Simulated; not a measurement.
# Sc6FeTe2 at 3 levels of theory: results, times and hardware

The system is a crystal of composition Sc6FeTe2. A relaxation of cell and atoms at the r²SCAN level (9 atoms, 6×6×10 k mesh) finished in 24 min, on 2 threads of an Intel Xeon at 2.5 GHz (Skylake/Cascade Lake).

Starting cell: 9 atoms, space group P-62m, edges of 7.732, 7.732 and 3.848 Å, angles of 90°, 90° and 120°, 22.14 Å³ per atom. Relaxations of cell and atoms, computed with an electronic-structure code. Further output: populations. Settings: a 6×6×10 k mesh; spin-polarised.

| Method | Basis | Relaxed volume (Å³/atom) | Gap (eV) | Net moment (μB) | Wall time | Hardware | Notes |
| --- | --- | --- | --- | --- | --- | --- | --- |
| PBE | PAW, 420 eV | 21.77 | none | 0.00 | 6.9 min | 4 threads, Intel Xeon Platinum 8259CL (Cascade Lake) |  |
| PBEsol | PAW, 420 eV | 20.85 | none | 0.00 | 4.5 min | 2 threads, AMD EPYC 9R45 (Zen 5) | also fields on a grid |
| r²SCAN | PAW, 500 eV | 22.03 | none | 2.08 | 24 min | 2 threads, Intel Xeon at 2.5 GHz (Skylake/Cascade Lake) |  |

No ratio to PBE is drawn for r²SCAN, since the runs differ in hardware and settings.

The r²SCAN run was launched with `dft run input.yaml --threads 2 --pin off --max-ram 5120MiB --backend cpu --events-out ev --progress --plain --runs-dir out`.

Each time is the wall time of a single run on a host shared with other jobs, which makes it rough. The times of the program are those of a development build of December 2026. With spin, its times can include a search for a lower state. Some runs may not have reached the lowest state. Results belong to these settings; their convergence is not shown here.
